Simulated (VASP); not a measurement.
# The cost of calculations on Cd3O4

The system is a crystal of composition Cd3O4 with a charge of −1 per cell. A run at the r²SCAN level (7 atoms, 1×1×1 k mesh) finished in 2.6 min in VASP, with 1 MPI rank on an Intel Xeon (Emerald Rapids). Every run below took under five minutes.

Cell: 7 atoms, space group Pm-3m, edges of 4.700 Å, angles of 90°, 14.83 Å³ per atom. Single points with populations, run with VASP 6.6.1. Settings: a 1×1×1 k mesh; spin-polarised.

| Method | Basis | Gap (eV) | Net moment (μB) | Wall time | Hardware |
| --- | --- | --- | --- | --- | --- |
| PBE | PAW (Cd, O), 600 eV | – | 2.16 | 76 s | 1 MPI rank, Intel Xeon Platinum 8481C (Sapphire Rapids) |
| r²SCAN | PAW (Cd, O), 520 eV | none | 1.00 | 2.6 min | 1 MPI rank, Intel Xeon (Emerald Rapids) |

No cost ratio is given, since the runs differ in hardware and settings. The time of r²SCAN includes a first step with PBE, which took 79 s.

Each step of the r²SCAN run was launched with `mpirun -np 1 vasp_gam > vasp.out`.

Each time is the wall time of a single run on a host shared with other jobs, which makes it rough. The 1×1×1 mesh is coarse, and a denser one would cost more. Results belong to these settings; their convergence is not shown here.
